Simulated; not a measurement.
# How long does r²SCAN take for SnCl2?

The system is a crystal of composition SnCl2. A relaxation of cell and atoms at the r²SCAN+rVV10 level (6 atoms, 6×6×2 k mesh) took 54 s, on 2 threads of an Arm Neoverse V2.

Starting cell: 6 atoms, space group P6_3/mmc, edges of 4.005, 4.005 and 13.176 Å, angles of 90°, 90° and 120°, 30.50 Å³ per atom. Relaxation of cell and atoms, run with an electronic-structure code. Further output: fields on a grid. Settings: plane waves to 500 eV with PAW; a 6×6×2 k mesh; no spin polarisation. r²SCAN+rVV10 took 54 s on 2 threads of an Arm Neoverse V2. Result: relaxed volume 29.00 Å³/atom, gap 2.56 eV.

Starting cell: 6 atoms, space group P6_3/mmc, edges of 3.128, 3.128 and 11.923 Å, angles of 90°, 90° and 120°, 16.84 Å³ per atom. Relaxation of cell and atoms, run with an electronic-structure code. Settings: plane waves to 420 eV with PAW; a 9×9×2 k mesh; no spin polarisation. PBEsol took 35 s on 2 threads of an Arm Neoverse V2. Result: relaxed volume 30.50 Å³/atom, gap 2.40 eV.

The r²SCAN+rVV10 run was launched with `dft run input.yaml --threads 2 --pin off --max-ram 2211MiB --backend cpu --events-out ev --progress --plain --runs-dir out`.

Times are wall-clock times, each measured once on a shared host, where other jobs can slow it. The times of the program are those of a development build of December 2026. Gaps are read on the k mesh, which can miss the band edges. The results hold for the settings shown, and need not be converged.
